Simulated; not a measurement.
# Ta23BO59: results and run times by method

The system is a supercell of composition Ta23BO59 with a charge of +1 per cell. A run at the HSE06 level (83 atoms, 1×1×1 k mesh) finished in 68 s, on one NVIDIA H100 GPU and 4 threads of an AMD EPYC 7R13 (Zen 3), building on an earlier run.

Cell: 83 atoms, edges of 13.272, 13.272 and 10.709 Å, angles of 90°, 90° and 50.9°, 17.63 Å³ per atom. Single points with forces, run with an electronic-structure code. Settings: spin-polarised; total moment held. Hardware for each run: one NVIDIA H100 GPU and 4 threads of an AMD EPYC 7R13 (Zen 3).
- PBEsol (plane waves to 420 eV with PAW (an earlier set); 2×2×2 shifted mesh; started from an earlier run; also populations, field gradients and analysis of states): 30 s; gap 0.56 eV, largest force 0.123 eV/Å, net moment 1.00 μB
- r²SCAN (plane waves to 500 eV with PAW (an earlier set); 1×1×1 mesh): 8.2 s; gap 1.15 eV, largest force 0.853 eV/Å, net moment 1.00 μB
- HSE06 (plane waves to 420 eV with PAW (an earlier set); 1×1×1 mesh; started from an earlier run; also populations, field gradients and analysis of states): 68 s; gap 2.33 eV, largest force 1.514 eV/Å, net moment 1.00 μB

No ratio to PBEsol is drawn for r²SCAN or HSE06, since the runs differ in settings.

Times are wall-clock times, each measured once on a host shared with other jobs, which makes it rough. Other jobs may have used the GPU too. The program was a development build of December 2026, and later builds may differ in speed. With spin, its times can include a search for a lower state. Gaps lie between the cell's highest filled and lowest empty level on the k mesh. The results hold for the settings shown, and need not be converged.
